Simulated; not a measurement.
CHCuFLiSi at 2 levels of theory: results, times and hardware

CHCuFLiSi has 6 atoms, and is taken here as neutral and with spin multiplicity 1. A run at the r²SCAN-D4/def2-SVP level (91 basis functions) took 2.8 s, on 2 threads of an Intel Xeon at 2.5 GHz (Skylake/Cascade Lake). Every run below took under ten seconds.

Neighbour distances include: Cu–Si 2.26 Å, Cu–F 1.93 Å, Cu–C 2.18 Å, Li–Cu 2.43 Å. Single points, computed with an electronic-structure code. Each one ran with 2 threads of an Intel Xeon at 2.5 GHz (Skylake/Cascade Lake).

Method     Basis                    Energy (hartree)  Wall time  Notes
r²SCAN-D4  def2-SVP (91 functions)  −2075.56501       2.8 s      no search from other starts
HF         STO-3G (43 functions)    −2049.25274       5.1 s

No ratio is drawn from the two times, since the runs differ in settings.

The r²SCAN-D4/def2-SVP run was launched with:
    dft run input.yaml --threads 2 --pin off --max-ram 4350MiB --events-out events.jsonl --progress --plain --runs-dir runs

Times are wall-clock times, each measured once on a host shared with other jobs, which makes it rough. The program was a development build of December 2026, and later builds may differ in speed. Unless noted, its times include a search for a lower state from other starts. The results hold for the settings shown, and need not be converged.
